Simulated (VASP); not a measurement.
# KFeF3 at 2 levels of theory: results, times and hardware

The system is a crystal of composition KFeF3. A run at the r²SCAN+U level (5 atoms, 5×5×5 k mesh) finished in 2.7 min in VASP, with 1 MPI rank on an AMD EPYC 9R45 (Zen 5). Every run below took under five minutes.

Cell: 5 atoms, space group Pm-3m, edges of 4.120 Å, angles of 90°, 13.98 Å³ per atom. Single points with populations, computed with VASP 6.6.1. Settings: plane waves to 520 eV with PAW (F, Fe, K_sv); spin-polarised.

| Method | k mesh | Gap (eV) | Pressure (GPa) | Net moment (μB) | Wall time | Hardware | Notes |
| --- | --- | --- | --- | --- | --- | --- | --- |
| PBE | 7×7×7 | none | 2.1 | 4.00 | 61 s | 1 MPI rank, Intel Xeon 6975P-C (Granite Rapids) | also fields on a grid |
| r²SCAN+U | 5×5×5 | none | −1.8 | 4.00 | 2.7 min | 1 MPI rank, AMD EPYC 9R45 (Zen 5) | U = 2 eV on Fe |

No cost ratio is given, since the runs differ in hardware and settings. The time of r²SCAN+U includes a first step with PBE, which took 39 s.

Each step of the r²SCAN+U run was launched with `mpirun -np 1 vasp_std > vasp.out`.

Each time is the wall time of a single run on a shared host, where other jobs can slow it. Results belong to these settings; their convergence is not shown here.
